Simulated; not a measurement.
# Be31S32: results and run times by method

The system is a supercell of composition Be31S32. A run at the HSE06 level (63 atoms, 1×1×1 shifted k mesh) needed 58 s, on one NVIDIA H100 GPU and 2 threads of an AMD EPYC 7R13 (Zen 3).

Cell: 63 atoms, edges of 9.676 Å, angles of 90°, 14.38 Å³ per atom. Single points with forces, populations and analysis of states, computed with an electronic-structure code. Settings: a 1×1×1 shifted k mesh; no spin polarisation; symmetry off. Hardware for each run: one NVIDIA H100 GPU and 2 threads of an AMD EPYC 7R13 (Zen 3).

| Method | Basis | Gap (eV) | Largest force (eV/Å) | Wall time |
| --- | --- | --- | --- | --- |
| r²SCAN | PAW, 500 eV | none | 0.095 | 9.1 s |
| HSE06 | PAW, 420 eV | – | 0.122 | 58 s |

No cost ratio is given, since the runs differ in settings. At one k point in this cell, the results of HSE06 may be off.

The HSE06 run was launched with `dft run in.yaml --threads 2 --pin off --max-ram 30400MiB --runs-dir r --events-out ev --progress --plain --backend cuda --devices 0, --max-vram 18GiB`.

Each time is the wall time of a single run on a host shared with other jobs, which makes it rough. Other jobs may have used the GPU too. The times of the program are those of a development build of December 2026. The 1×1×1 mesh is coarse, and a denser one would cost more. Results belong to these settings; their convergence is not shown here.
